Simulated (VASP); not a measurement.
# IrZn: results and run times by method

The system is a crystal of composition IrZn. A relaxation of cell and atoms at the r²SCAN level (2 atoms, 24×24×14 k mesh) needed 28 min in VASP, with 1 MPI rank on an Intel Xeon.

Starting cell: 2 atoms, space group P-6m2, edges of 2.777, 2.777 and 4.164 Å, angles of 90°, 90° and 120°, 13.91 Å³ per atom. Relaxations of cell and atoms, computed with VASP 6.6.1. Settings: no spin polarisation.

| Method | Basis | k mesh | Relaxed volume (Å³/atom) | Gap (eV) | Wall time | Hardware |
| --- | --- | --- | --- | --- | --- | --- |
| PBE | PAW (Ir, Zn), 500 eV | 6×6×4 | 14.30 | none | 18 s | 1 MPI rank, Intel Xeon Platinum 8375C (Ice Lake) |
| r²SCAN | PAW (Ir, Zn), 550 eV | 24×24×14 | 13.91 | none | 28 min | 1 MPI rank, Intel Xeon |

No cost ratio is given, since the runs differ in hardware and settings. The time of r²SCAN includes a first relaxation with PBE, which took 5.0 min.

Each step of the r²SCAN run was launched with `mpirun -np 1 vasp_std > vasp.out`.

Times are wall-clock times, each measured once on a shared host, where other jobs can slow it. The results hold for the settings shown, and need not be converged.
